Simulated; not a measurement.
# How long does PBE0 take for In12N12?

In12N12 has 24 atoms, and is taken here with a charge of −1 and with spin multiplicity 2. A run at the PBE0-D4/def2-SVP level (480 basis functions) needed 15 s, on one NVIDIA H100 GPU and 2 threads of an AMD EPYC 7R13 (Zen 3), building on an earlier run. Every run below took under a minute.

Neighbour distances: In–In 2.99 to 3.54 Å, In–N 2.10 to 2.42 Å. Single points, run with an electronic-structure code. Settings: def2-SVP (480 functions); unrestricted; no search from other starts; density fitting; core potential; started from an earlier run. Hardware for each run: one NVIDIA H100 GPU and 2 threads of an AMD EPYC 7R13 (Zen 3).
- PBE-D4: 8.5 s; energy −2937.58565 hartree
- PBE0-D4: 15 s; energy −2937.42486 hartree

No cost ratio is given, because of a start from an earlier run.

The PBE0-D4 run was launched with `dft run in.yaml --threads 2 --pin off --events-out ev --progress --plain --max-ram 22528MiB --backend cuda --devices 0, --max-vram 18GiB`.

Times are wall-clock times, each measured once on a shared host, where other jobs can slow it. Other jobs may have used the GPU too. The program was a development build of December 2026, and later builds may differ in speed. The results hold for the settings shown, and need not be converged.
